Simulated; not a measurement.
# C2HGe: results and run times by method

C2HGe has 4 atoms, and is taken here with a charge of +1 and with spin multiplicity 3, which need not be its ground state. A run at the CCSDT(Q)/cc-pVDZ level (60 basis functions) needed 92 s, on 1 thread of an Arm Neoverse V2. Every run below took under five minutes.

Neighbour distances: Ge–C 1.97 to 2.00 Å, C–C 1.29 Å, C–H 1.08 Å. Single points, run with an electronic-structure code. Each one ran with 1 thread of an Arm Neoverse V2.

| Method | Basis | Energy (hartree) | Correlation energy (hartree) | Wall time | Notes |
| --- | --- | --- | --- | --- | --- |
| BLYP | cc-pVDZ (60 functions) | −2153.32952 | – | 8.5 s | unrestricted |
| PBE | cc-pVDZ (60 functions) | −2152.87735 | – | 8.5 s | unrestricted |
| r²SCAN | cc-pVDZ (60 functions) | −2153.22753 | – | 18 s | unrestricted; also forces |
| HF | cc-pVDZ (60 functions) | −2151.19567 | – | 6.0 s | unrestricted |
| B3LYP | cc-pVDZ (60 functions) | −2153.32988 | – | 3.7 s | unrestricted |
| PBE0 | cc-pVDZ (60 functions) | −2152.92730 | – | 4.4 s | unrestricted; also forces |
| r²SCAN0 | cc-pVDZ (60 functions) | −2153.19516 | – | 9.0 s | unrestricted |
| B2PLYP | cc-pVDZ (60 functions) | −2152.79203 | – | 11 s | 16 frozen orbitals; unrestricted |
| MP2 | cc-pVDZ (60 functions) | −2151.46034 | −0.26467 | 7.5 s | 16 frozen orbitals; unrestricted; also forces |
| RPA@PBE | cc-pVDZ (60 functions) | −2151.65036 | −0.49235 | 13 s | 16 frozen orbitals; unrestricted |
| SC-NEVPT2(10,10) | cc-pVDZ (60 functions) | −2151.48022 | – | 61 s | frozen core; restricted open-shell |
| BCCD | STO-3G (29 functions) | −2126.90013 | −0.19073 | 4.5 s | 16 frozen orbitals; restricted open-shell |
| CCSDT(Q) | cc-pVDZ (60 functions) | −2151.52821 | −0.33283 | 92 s | 16 frozen orbitals; unrestricted |

No ratio to PBE/cc-pVDZ is drawn for the higher levels, because of different settings or searches for a lower state. ⟨S²⟩ of the unrestricted determinant reaches 2.18, against 2.00 for a pure spin state. The T1 diagnostic reaches 0.078, so coupled cluster is less dependable here than usual.

The CCSDT(Q)/cc-pVDZ run was launched with `dft run in.yaml --threads 1 --pin off --events-out ev --progress --plain --max-ram 2393MiB`.

Times are wall-clock times, each measured once on a shared host, where other jobs can slow it. The program was a development build of December 2026, and later builds may differ in speed. Unless noted, its times include a search for a lower state from other starts. Results belong to these settings; their convergence is not shown here.
